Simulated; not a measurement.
# CHMgO at 6 levels of theory: results, times and hardware

CHMgO (SMILES [CH]1[O][Mg]1) has 4 atoms, and is taken here as neutral and with spin multiplicity 2. A run at the CCSD(T)/def2-TZVPP level (108 basis functions) finished in 21 s, on 2 threads of an Arm Neoverse V2. Every run below took under a minute.

Neighbour distances: Mg–O 2.08 Å, Mg–C 2.07 Å, C–O 1.25 Å, C–H 1.12 Å. Single points, computed with an electronic-structure code. Settings: def2-TZVPP (108 functions); unrestricted. Hardware for each run: 2 threads of an Arm Neoverse V2.
- PBE-D4: 2.5 s; energy −313.74303 hartree
- r²SCAN-D4: 3.9 s; energy −313.90611 hartree
- B3LYP-D4: 1.8 s; energy −314.01713 hartree
- PBE0-D4: 1.9 s; energy −313.75877 hartree
- ωB97M-V: 6.0 s; energy −313.94267 hartree
- CCSD(T) (3 frozen orbitals): 21 s; energy −313.51923 hartree, correlation energy −0.59630 hartree

No ratio to PBE-D4 is drawn for the higher levels, because of different settings or searches for a lower state.

The CCSD(T) run was launched with `dft run in.yaml --threads 2 --pin off --events-out ev --progress --plain --max-ram 4352MiB`.

Times are wall-clock times, each measured once on a shared host, where other jobs can slow it. The program was a development build of December 2026, and later builds may differ in speed. Unless noted, its times include a search for a lower state from other starts. Results belong to these settings; their convergence is not shown here.
